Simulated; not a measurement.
# Timings for Y2F3: PBE and r²SCAN

The system is a crystal of composition Y2F3. A run at the r²SCAN level (10 atoms, 6×6×6 k mesh) needed 28 s, on 1 thread of an Arm Neoverse V2. Every run below took under a minute.

Cell: 10 atoms, space group Pn-3m, edges of 5.510 Å, angles of 90°, 16.72 Å³ per atom. Single points with forces and stress, run with an electronic-structure code. Settings: no spin polarisation. Each one ran with 1 thread of an Arm Neoverse V2.

| Method | Basis | k mesh | Gap (eV) | Pressure (GPa) | Wall time |
| --- | --- | --- | --- | --- | --- |
| PBE | PAW, 420 eV | 4×4×4 | none | 0.1 | 5.1 s |
| r²SCAN | PAW, 500 eV | 6×6×6 | none | −2.3 | 28 s |

No cost ratio is given, since the runs differ in settings.

The r²SCAN run was launched with `dft run input.yaml --threads 1 --pin off --max-ram 2560MiB --backend cpu --events-out ev --progress --plain --runs-dir out`.

Times are wall-clock times, each measured once on a host shared with other jobs, which makes it rough. The program was a development build of December 2026, and later builds may differ in speed. Results belong to these settings; their convergence is not shown here.
